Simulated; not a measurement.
# How long does CCSD(T) take for CH9GeSSi?

CH9GeSSi (SMILES [CH3][GeH2][SH+][SiH3]) has 13 atoms, and is taken here with a charge of +1 and with spin multiplicity 1. A run at the CCSD(T)/def2-SVP level (127 basis functions) took 15 s, on 2 threads of an Intel Xeon Platinum 8259CL (Cascade Lake). Every run below took under a minute.

Neighbour distances include: Ge–S 2.42 Å, Ge–C 1.95 Å, Si–S 2.27 Å, Ge–H 1.54 Å. Single points, computed with an electronic-structure code. Hardware for each run: 2 threads of an Intel Xeon Platinum 8259CL (Cascade Lake).
- MP2 (def2-TZVPP, 289 functions; 20 frozen orbitals): 11 s; energy −2805.51222 hartree, correlation energy −0.73834 hartree
- CCSD(T) (def2-SVP, 127 functions; 20 frozen orbitals): 15 s; energy −2804.91060 hartree, correlation energy −0.69070 hartree

No cost ratio is given, since the runs differ in settings.

Another geometry was used too. Neighbour distances include: Ge–S 2.35 Å, Ge–C 1.97 Å, Si–S 2.30 Å, Ge–H 1.50 Å. Single point, computed with an electronic-structure code. Settings: def2-SVP (127 functions); no search from other starts. r²SCAN-D4 took 2.5 s on 2 threads of an Intel Xeon Platinum 8259CL (Cascade Lake). Result: energy −2807.37404 hartree, HOMO–LUMO gap 6.37 eV.

The CCSD(T)/def2-SVP run was launched with `dft run input.yaml --threads 2 --pin off --max-ram 4350MiB --events-out events.jsonl --progress --plain --runs-dir runs`.

Each time is the wall time of a single run on a shared host, where other jobs can slow it. The times of the program are those of a development build of December 2026. Unless noted, its times include a search for a lower state from other starts. Results belong to these settings; their convergence is not shown here.
